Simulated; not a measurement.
How long does PBE0 take for WH6ClF?

WH6ClF has 9 atoms, and is taken here as neutral and with spin multiplicity 1. A geometry optimisation at the PBE0-D4/def2-SVP level (94 basis functions) needed 30 s, on 2 threads of an Arm Neoverse V2. Every run below took under five minutes.

Neighbour distances at the start: W–F 1.88 Å, W–H 1.63 to 1.69 Å, Cl–H 1.33 Å. No bond of normal length joins WH5F and HCl, which come within 2.12 Å. Geometry optimisation, run with an electronic-structure code. Settings: def2-SVP (94 functions); core potential. PBE0-D4 took 30 s on 2 threads of an Arm Neoverse V2. Result: energy −630.18025 hartree, dipole 4.62 D.

Neighbour distances at the start: W–F 1.87 Å, W–H 1.68 to 1.70 Å, Cl–H 1.34 Å. No bond of normal length joins WH5F and HCl, which come within 1.86 Å. Geometry optimisation, computed with an electronic-structure code. Settings: def2-SVP (94 functions); core potential. r²SCAN-D4 took 1.7 min on 2 threads of an Intel Xeon Platinum 8488C (Sapphire Rapids). Result: energy −630.44967 hartree, dipole 1.86 D.

The PBE0-D4 run was launched with:
    dft run input.yaml --threads 2 --pin off --max-ram 3072MiB --backend cpu --events-out ev --progress --plain --runs-dir out

Each time is the wall time of a single run on a host shared with other jobs, which makes it rough. The times of the program are those of a development build of December 2026. Unless noted, its times include a search for a lower state from other starts. The results hold for the settings shown, and need not be converged.
